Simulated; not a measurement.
# The cost of calculations on CH3BFSn

CH3BFSn has 7 atoms, and is taken here as neutral and with spin multiplicity 2. A run at the r²SCAN-D4/def2-SVP level (83 basis functions) finished in 3.3 s, on 2 threads of an Arm Neoverse V2.

Neighbour distances include: Sn–F 2.08 Å, Sn–C 2.46 Å, B–C 1.37 Å, C–H 1.07 Å. No bond of normal length joins CH2BFSn and H, which come within 2.19 Å. Single points, computed with an electronic-structure code. Settings: unrestricted. Each one ran with 2 threads of an Arm Neoverse V2.

| Method | Basis | Energy (hartree) | Wall time | Notes |
| --- | --- | --- | --- | --- |
| r²SCAN-D4 | def2-SVP (83 functions) | −378.64513 | 3.3 s | no search from other starts; core potential |
| HF | STO-3G (45 functions) | −6124.59909 | 4.8 s |  |

No cost ratio is given, since the runs differ in settings. ⟨S²⟩ of the unrestricted determinant reaches 1.28, against 0.75 for a pure spin state.

The r²SCAN-D4/def2-SVP run was launched with `dft run input.yaml --threads 2 --pin off --max-ram 4350MiB --events-out events.jsonl --progress --plain --runs-dir runs`.

Each time is the wall time of a single run on a host shared with other jobs, which makes it rough. The times of the program are those of a development build of December 2026. Unless noted, its times include a search for a lower state from other starts. The results hold for the settings shown, and need not be converged.
